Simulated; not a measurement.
# The cost of calculations on AlSnH5

AlSnH5 has 7 atoms, and is taken here as neutral and with spin multiplicity 1. A run at the CCSD(T)/def2-TZVPP level (162 basis functions) took 28 s, on 2 threads of an Arm Neoverse V2. Every run below took under a minute.

Neighbour distances: Al–Sn 2.58 Å, Sn–H 1.72 to 1.98 Å, Al–H 1.58 to 1.79 Å. Single points, run with an electronic-structure code. Settings: def2-TZVPP (162 functions); core potential. Hardware for each run: 2 threads of an Arm Neoverse V2.
- PBE-D4: 1.6 s; energy −459.54811 hartree
- r²SCAN-D4: 3.7 s; energy −459.74849 hartree
- B3LYP-D4: 2.3 s; energy −459.81082 hartree
- PBE0-D4: 2.2 s; energy −459.58513 hartree, HOMO–LUMO gap 5.02 eV
- ωB97M-V: 8.0 s; energy −459.60937 hartree
- CCSD(T) (9 frozen orbitals): 28 s; energy −458.61119 hartree, correlation energy −0.47220 hartree

With matching settings and hardware, r²SCAN-D4 took about 2.2 times as long as PBE-D4, ωB97M-V about 4.9 times and CCSD(T) about 17 times.

The CCSD(T) run was launched with `dft run in.yaml --threads 2 --pin off --events-out ev --progress --plain --max-ram 4352MiB`.

Times are wall-clock times, each measured once on a shared host, where other jobs can slow it. The times of the program are those of a development build of December 2026. Unless noted, its times include a search for a lower state from other starts. The results hold for the settings shown, and need not be converged.
